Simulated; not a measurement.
# NiCd5Se4Cl4 at 3 levels of theory: results, times and hardware

NiCd5Se4Cl4 has 14 atoms, and is taken here with a charge of −1 and with spin multiplicity 4, which need not be its ground state. A run at the PBE0-D4/def2-TZVP level (585 basis functions) took 28 s, on one NVIDIA H100 GPU and 2 threads of an AMD EPYC 7R13 (Zen 3). Every run below took under a minute.

Neighbour distances include: Cd–Cd 3.15 to 3.32 Å, Cd–Se 2.53 to 2.70 Å, Ni–Cd 3.04 Å, Cd–Cl 2.34 to 2.93 Å. Single points, computed with an electronic-structure code. Settings: def2-TZVP (585 functions); unrestricted; no search from other starts; density fitting; core potential. Each run used one NVIDIA H100 GPU and 2 threads of an AMD EPYC 7R13 (Zen 3).
- PBE-D4 (started from an earlier run): 19 s; energy −13792.58143 hartree
- r²SCAN-D4 (started from an earlier run): 20 s; energy −13795.09472 hartree
- PBE0-D4: 28 s; energy −13792.97219 hartree

No ratio to PBE-D4 is drawn for r²SCAN-D4 or PBE0-D4, because of different settings or a start from an earlier run. A busy host probably lengthened the run of PBE-D4.

The PBE0-D4 run was launched with `dft run in.yaml --threads 2 --pin off --events-out ev --progress --plain --max-ram 32768MiB --backend cuda --devices 0, --max-vram 18GiB`.

Times are wall-clock times, each measured once on a host shared with other jobs, which makes it rough. Other jobs may have used the GPU too. The program was a development build of December 2026, and later builds may differ in speed. Results belong to these settings; their convergence is not shown here.
